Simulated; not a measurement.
# The cost of calculations on B2SiH2OF

B2SiH2OF (SMILES BOB=[Si]F) has 7 atoms, and is taken here as neutral and with spin multiplicity 2. A run at the r²SCAN-D4/def2-SVP level (84 basis functions) took 5.7 s, on 1 thread of an Arm Neoverse V2.

Neighbour distances: Si–F 1.66 Å, B–Si 1.87 Å, B–O 1.26 to 1.32 Å, B–H 1.18 Å. Single points, run with an electronic-structure code. Settings: unrestricted. Hardware for each run: 1 thread of an Arm Neoverse V2.

| Method | Basis | Energy (hartree) | Wall time | Notes |
| --- | --- | --- | --- | --- |
| r²SCAN-D4 | def2-SVP (84 functions) | −515.05895 | 5.7 s | no search from other starts |
| HF | STO-3G (31 functions) | −507.36931 | 0.42 s |  |

No cost ratio is given, since the runs differ in settings. ⟨S²⟩ of the unrestricted determinant reaches 0.95, against 0.75 for a pure spin state.

The r²SCAN-D4/def2-SVP run was launched with `dft run input.yaml --threads 1 --pin off --max-ram 2610MiB --events-out events.jsonl --progress --plain --runs-dir runs`.

Each time is the wall time of a single run on a shared host, where other jobs can slow it. The times of the program are those of a development build of December 2026. Unless noted, its times include a search for a lower state from other starts. The results hold for the settings shown, and need not be converged.
